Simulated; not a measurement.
# What PBE and PBE0 cost for Li9

Li9 has 9 atoms, and is taken here as neutral and with spin multiplicity 2. A run at the PBE0/def2-TZVPD level (153 basis functions) needed 16 s, on 2 threads of an Arm Neoverse V2, building on an earlier run. Every run below took under a minute.

Neighbour distances: Li–Li 2.85 to 3.19 Å. Single points, run with an electronic-structure code. Settings: def2-TZVPD (153 functions); unrestricted; no search from other starts; started from an earlier run. Hardware for each run: 2 threads of an Arm Neoverse V2.
- PBE: 14 s; energy −67.45835 hartree
- r²SCAN: 29 s; energy −67.60680 hartree
- PBE0: 16 s; energy −67.49221 hartree

No ratio to PBE is drawn for r²SCAN or PBE0, because of a start from an earlier run. ⟨S²⟩ of the unrestricted determinant reaches 1.30, against 0.75 for a pure spin state.

The PBE0 run was launched with `dft run in.yaml --threads 2 --pin off --events-out ev --progress --plain --max-ram 4352MiB`.

Each time is the wall time of a single run on a host shared with other jobs, which makes it rough. The program was a development build of December 2026, and later builds may differ in speed. Results belong to these settings; their convergence is not shown here.
